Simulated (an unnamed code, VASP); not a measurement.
# What r²SCAN cost for KTl3In3

The system is a crystal of composition KTl3In3. A run at the r²SCAN level (7 atoms, 6×6×6 k mesh) needed 27 s in the unnamed code, on 1 thread of an Intel Xeon 6975P-C (Granite Rapids).

Starting cell: 7 atoms, space group R-3m, edges of 7.564 Å, angles of 51.3°, 34.72 Å³ per atom. Relaxation of cell and atoms, run with VASP 6.6.1. Settings: plane waves to 500 eV with PAW (In_d, K_sv, Tl_d); a 3×3×3 k mesh; no spin polarisation; PBE. Result: relaxed volume 33.63 Å³/atom, no gap.

Another cell: 7 atoms, space group R-3m, edges of 7.106 Å, angles of 56.4°, 33.25 Å³ per atom. Single point with forces and stress, run with the unnamed code. Settings: plane waves to 500 eV with PAW; a 6×6×6 k mesh; no spin polarisation. r²SCAN took 27 s on 1 thread of an Intel Xeon 6975P-C (Granite Rapids). Result: no gap, pressure −1.2 GPa, largest force 0.059 eV/Å.

The r²SCAN run was launched with `dft run input.yaml --threads 1 --pin off --max-ram 2560MiB --backend cpu --events-out ev --progress --plain --runs-dir out`.

Times are wall-clock times, each measured once on a shared host, where other jobs can slow it. The times of the unnamed code are those of a development build of December 2026. The results hold for the settings shown, and need not be converged.
